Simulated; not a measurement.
# CCl2Si: results and run times by method

CCl2Si (SMILES ClC#[Si]Cl) has 4 atoms, and is taken here as neutral and with spin multiplicity 3, which need not be its ground state. A run at the PBE0/def2-TZVPD level (172 basis functions) needed 14 s, on 1 thread of an Intel Xeon Platinum 8488C (Sapphire Rapids). Every run below took under a minute.

Neighbour distances: Si–Cl 2.08 Å, C–Cl 1.64 Å, Si–C 1.71 Å. Single point, run with an electronic-structure code. Settings: def2-TZVPD (172 functions); unrestricted. PBE0 took 14 s on 1 thread of an Intel Xeon Platinum 8488C (Sapphire Rapids). Result: energy −1247.47690 hartree.

Another geometry was used too. Neighbour distances: Si–Cl 1.99 Å, C–Cl 1.71 Å, Si–C 1.72 Å. Single point, computed with an electronic-structure code. Settings: def2-SVP (68 functions); unrestricted; no search from other starts. r²SCAN-D4 took 5.1 s on 1 thread of an Intel Xeon Platinum 8488C (Sapphire Rapids). Result: energy −1247.32086 hartree.

The PBE0/def2-TZVPD run was launched with `dft run input.yaml --threads 1 --pin off --max-ram 2610MiB --events-out events.jsonl --progress --plain --runs-dir runs`.

Each time is the wall time of a single run on a shared host, where other jobs can slow it. The times of the program are those of a development build of December 2026. Unless noted, its times include a search for a lower state from other starts. The results hold for the settings shown, and need not be converged.
